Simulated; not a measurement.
# How long does CCSD(T) take for C2H10Ge2O?

C2H10Ge2O (SMILES C[O][GeH]([CH3])[GeH3]) has 15 atoms, and is taken here as neutral and with spin multiplicity 1. A run at the CCSD(T)/def2-SVP level (156 basis functions) needed 57 s, on 4 threads of an Arm Neoverse V1.

Neighbour distances include: Ge–Ge 2.45 Å, Ge–O 1.80 Å, Ge–C 1.95 Å, C–O 1.40 Å. Single points, run with an electronic-structure code. Each run used 4 threads of an Arm Neoverse V1.
- MP2 (def2-TZVPP, 329 functions; 21 frozen orbitals): 10 s; energy −4308.35459 hartree, correlation energy −1.11901 hartree
- CCSD(T) (def2-SVP, 156 functions; 21 frozen orbitals): 57 s; energy −4307.54321 hartree, correlation energy −1.02011 hartree

No ratio is drawn from the two times, since the runs differ in settings.

Another geometry was used too. Neighbour distances include: Ge–Ge 2.42 Å, Ge–O 1.78 Å, Ge–C 1.97 Å, C–O 1.41 Å. Single point, run with an electronic-structure code. Settings: def2-SVP (156 functions); no search from other starts. r²SCAN-D4 took 2.4 s on 4 threads of an Arm Neoverse V1. Result: energy −4310.72867 hartree.

The CCSD(T)/def2-SVP run was launched with `dft run input.yaml --threads 4 --pin off --max-ram 7830MiB --events-out events.jsonl --progress --plain --runs-dir runs`.

Each time is the wall time of a single run on a host shared with other jobs, which makes it rough. The times of the program are those of a development build of December 2026. Unless noted, its times include a search for a lower state from other starts. The results hold for the settings shown, and need not be converged.
